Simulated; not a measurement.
# C3H4FGeNS at 3 levels of theory: results, times and hardware

C3H4FGeNS (SMILES Fc1cs[c]([GeH3])n1) has 11 atoms, and is taken here as neutral and with spin multiplicity 1. A run at the CCSD(T)/def2-SVP level (140 basis functions) took 82 s, on 2 threads of an Intel Xeon at 2.5 GHz (Skylake/Cascade Lake).

Neighbour distances include: Ge–C 1.95 Å, C–S 1.71 to 1.74 Å, C–F 1.32 Å, C–N 1.31 to 1.35 Å. Single points, computed with an electronic-structure code. Hardware for each run: 2 threads of an Intel Xeon at 2.5 GHz (Skylake/Cascade Lake).

| Method | Basis | Energy (hartree) | Correlation energy (hartree) | Wall time | Notes |
| --- | --- | --- | --- | --- | --- |
| MP2 | def2-TZVPP (301 functions) | −2744.15091 | −1.34723 | 40 s | 19 frozen orbitals |
| CCSD(T) | def2-SVP (140 functions) | −2743.24602 | −1.16648 | 82 s | 19 frozen orbitals |

No cost ratio is given, since the runs differ in settings.

Another geometry was used too. Neighbour distances include: Ge–C 1.93 Å, C–S 1.71 to 1.74 Å, C–F 1.33 Å, C–N 1.29 to 1.34 Å. Single point, run with an electronic-structure code. Settings: def2-SVP (140 functions); no search from other starts. r²SCAN-D4 took 7.8 s on 2 threads of an Intel Xeon at 2.5 GHz (Skylake/Cascade Lake). Result: energy −2745.73370 hartree, HOMO–LUMO gap 4.39 eV.

The CCSD(T)/def2-SVP run was launched with `dft run input.yaml --threads 2 --pin off --max-ram 5220MiB --events-out events.jsonl --progress --plain --runs-dir runs`.

Each time is the wall time of a single run on a host shared with other jobs, which makes it rough. The times of the program are those of a development build of December 2026. Unless noted, its times include a search for a lower state from other starts. Results belong to these settings; their convergence is not shown here.
